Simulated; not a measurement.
# How long does B3LYP take for SnH4O?

SnH4O has 6 atoms, and is taken here as neutral and with spin multiplicity 1. A geometry optimisation at the B3LYP/def2-TZVP level (105 basis functions) needed 44 s, on 2 threads of an Intel Xeon Platinum 8259CL (Cascade Lake). Every run below took under a minute.

Neighbour distances at the start: Sn–H 1.78 to 1.79 Å, O–H 0.96 to 0.98 Å. No bond of normal length joins SnH2 and H2O, which come within 2.95 Å. Geometry optimisation, computed with an electronic-structure code. Settings: def2-TZVP (105 functions); core potential. B3LYP took 44 s on 2 threads of an Intel Xeon Platinum 8259CL (Cascade Lake). Result: energy −292.02155 hartree, dipole 2.92 D.

Neighbour distances at the start: Sn–H 1.80 to 1.82 Å, O–H 0.98 to 0.99 Å. No bond of normal length joins SnH2 and H2O, which come within 2.95 Å. Geometry optimisation, computed with an electronic-structure code. Settings: def2-SVP (60 functions); core potential. BLYP-D4 took 29 s on 1 thread of an Arm Neoverse V2. Result: energy −291.76859 hartree, dipole 2.53 D.

The B3LYP/def2-TZVP run was launched with `dft run input.yaml --threads 2 --pin off --max-ram 3072MiB --backend cpu --events-out ev --progress --plain --runs-dir out`.

Times are wall-clock times, each measured once on a host shared with other jobs, which makes it rough. The times of the program are those of a development build of December 2026. Unless noted, its times include a search for a lower state from other starts. The results hold for the settings shown, and need not be converged.
